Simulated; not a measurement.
# The cost of calculations on AsH2F

AsH2F has 4 atoms, and is taken here with a charge of +1 and with spin multiplicity 4, which need not be its ground state. A run at the CCSD/6-31G level (42 basis functions) took 12 s, on 1 thread of an Arm Neoverse V2. Every run below took under a minute.

Neighbour distances: As–F 1.75 Å, As–H 1.62 Å. Single points, computed with an electronic-structure code. Each run used 1 thread of an Arm Neoverse V2.

| Method | Basis | Energy (hartree) | Correlation energy (hartree) | Wall time | Notes |
| --- | --- | --- | --- | --- | --- |
| PBE | cc-pVDZ (51 functions) | −2335.90549 | – | 1.1 s | unrestricted |
| r²SCAN | cc-pVDZ (51 functions) | −2336.28186 | – | 2.9 s | unrestricted; also forces |
| HF | cc-pVDZ (51 functions) | −2334.23495 | – | 3.1 s | unrestricted |
| B3LYP | cc-pVDZ (51 functions) | −2336.36855 | – | 1.6 s | unrestricted |
| HSE06 | cc-pVDZ (51 functions) | −2335.95653 | – | 1.9 s | unrestricted |
| ωB97M-V | cc-pVDZ (51 functions) | −2336.15966 | – | 8.5 s | unrestricted; also forces |
| PBE-QIDH | cc-pVDZ (51 functions) | −2335.53179 | – | 5.5 s | 15 frozen orbitals; unrestricted |
| MP2 | cc-pVDZ (51 functions) | −2334.47897 | −0.24401 | 7.5 s | 15 frozen orbitals; unrestricted; also forces |
| RPA@PBE | cc-pVDZ (51 functions) | −2334.67478 | −0.48151 | 1.8 s | 15 frozen orbitals; unrestricted |
| SC-NEVPT2(5,5) | 6-31G (42 functions) | −2334.03163 | – | 0.72 s | frozen core; restricted open-shell; no search from other starts |
| CCSD | 6-31G (42 functions) | −2334.18950 | −0.31696 | 12 s | 10 frozen orbitals; unrestricted |

No ratio to PBE/cc-pVDZ is drawn for the higher levels, because of different settings or searches for a lower state. The T1 diagnostic reaches 0.070, so coupled cluster is less dependable here than usual.

The CCSD/6-31G run was launched with `dft run in.yaml --threads 1 --pin off --events-out ev --progress --plain --max-ram 2393MiB`.

Each time is the wall time of a single run on a shared host, where other jobs can slow it. The program was a development build of December 2026, and later builds may differ in speed. Unless noted, its times include a search for a lower state from other starts. Results belong to these settings; their convergence is not shown here.
